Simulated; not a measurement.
What PBE and HSE06 cost for Zr7HO16

The system is a supercell of composition Zr7HO16. A run at the HSE06 level (24 atoms, 1×1×1 shifted k mesh) needed 38 s, on one NVIDIA H100 GPU and 2 threads of an AMD EPYC 7R13 (Zen 3), building on an earlier run. Every run below took under a minute.

Cell: 24 atoms, edges of 7.511, 6.818 and 7.376 Å, angles of 63.8°, 65.7° and 61.7°, 12.02 Å³ per atom. Single points with forces, computed with an electronic-structure code. Settings: a 1×1×1 shifted k mesh; spin-polarised; total moment held. Each one ran with one NVIDIA H100 GPU and 2 threads of an AMD EPYC 7R13 (Zen 3).

Method  Basis                         Gap (eV)  Largest force (eV/Å)  Net moment (μB)  Wall time  Notes
PBE     PAW (an earlier set), 550 eV  0.32      0.017                 3.00             3.7 s
r²SCAN  PAW (an earlier set), 500 eV  0.39      0.590                 3.00             12 s
HSE06   PAW (an earlier set), 420 eV  0.99      1.381                 3.00             38 s       started from an earlier run; also populations, field gradients and analysis of states

No ratio to PBE is drawn for r²SCAN or HSE06, since the runs differ in settings. At one k point in this cell, the results of HSE06 may be off.

Each time is the wall time of a single run on a host shared with other jobs, which makes it rough. Other jobs may have used the GPU too. The program was a development build of December 2026, and later builds may differ in speed. With spin, its times can include a search for a lower state. Gaps lie between the cell's highest filled and lowest empty level on the k mesh. The 1×1×1 mesh is coarse, and a denser one would cost more. Results belong to these settings; their convergence is not shown here.
